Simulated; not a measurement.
# Timings for SnNH4Cl3: BLYP and PBE0

SnNH4Cl3 has 9 atoms, and is taken here as neutral and with spin multiplicity 1. A geometry optimisation at the PBE0-D4/def2-SVP level (114 basis functions) finished in 3.2 min, on 2 threads of an Arm Neoverse V1. Every run below took under five minutes.

Neighbour distances at the start: Sn–Cl 2.32 to 2.33 Å, Sn–N 2.07 Å, N–H 1.02 Å, H–H 0.70 Å. No bond of normal length joins SnNH2Cl3 and H2, which come within 2.11 Å. Geometry optimisation, computed with an electronic-structure code. Settings: def2-SVP (114 functions); core potential. PBE0-D4 took 3.2 min on 2 threads of an Arm Neoverse V1. Result: energy −1651.17844 hartree, dipole 2.85 D.

Neighbour distances at the start: Sn–Cl 2.36 to 2.38 Å, Sn–N 2.09 Å, N–H 1.03 Å, H–H 0.72 Å. No bond of normal length joins SnNH2Cl3 and H2, which come within 2.27 Å. Geometry optimisation, computed with an electronic-structure code. Settings: def2-SVP (114 functions); core potential. BLYP-D4 took 43 s on 4 threads of an Arm Neoverse V1. Result: energy −1651.60360 hartree, dipole 2.63 D.

The PBE0-D4 run was launched with `dft run input.yaml --threads 2 --pin off --max-ram 3072MiB --backend cpu --events-out ev --progress --plain --runs-dir out`.

Each time is the wall time of a single run on a shared host, where other jobs can slow it. The times of the program are those of a development build of December 2026. Unless noted, its times include a search for a lower state from other starts. The results hold for the settings shown, and need not be converged.
